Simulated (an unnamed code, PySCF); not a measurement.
# C2H2F2: B3LYP and PBE0

C2H2F2 has 6 atoms, and is taken here with a charge of −1 and with spin multiplicity 2. A run at the PBE0/def2-TZVPD level (172 basis functions) took 6.9 s in the unnamed code, on 2 threads of an Arm Neoverse V1.

Neighbour distances: C–F 1.31 Å, C–C 1.32 Å, C–H 1.09 Å. Single point, run with PySCF 2.14.0 (with in-house routines). Settings: ma-def2-TZVP (152 functions); unrestricted; density fitting; B3LYP-D3(BJ). Result: energy −277.16628 hartree.

The highest filled level lies above zero in at least one run, where the extra charge is then held only by the finite basis.

Another geometry was used too. Neighbour distances: C–F 1.31 Å, C–C 1.31 Å, C–H 1.08 Å. Single point, computed with the unnamed code. Settings: def2-TZVPD (172 functions); unrestricted; no search from other starts. PBE0 took 6.9 s on 2 threads of an Arm Neoverse V1. Result: energy −276.85884 hartree.

The PBE0/def2-TZVPD run was launched with `dft run input.yaml --threads 2 --pin off --max-ram 4350MiB --events-out events.jsonl --progress --plain --runs-dir runs`.

Times are wall-clock times, each measured once on a host shared with other jobs, which makes it rough. The unnamed code was a development build of December 2026, and later builds may differ in speed. Results belong to these settings; their convergence is not shown here.
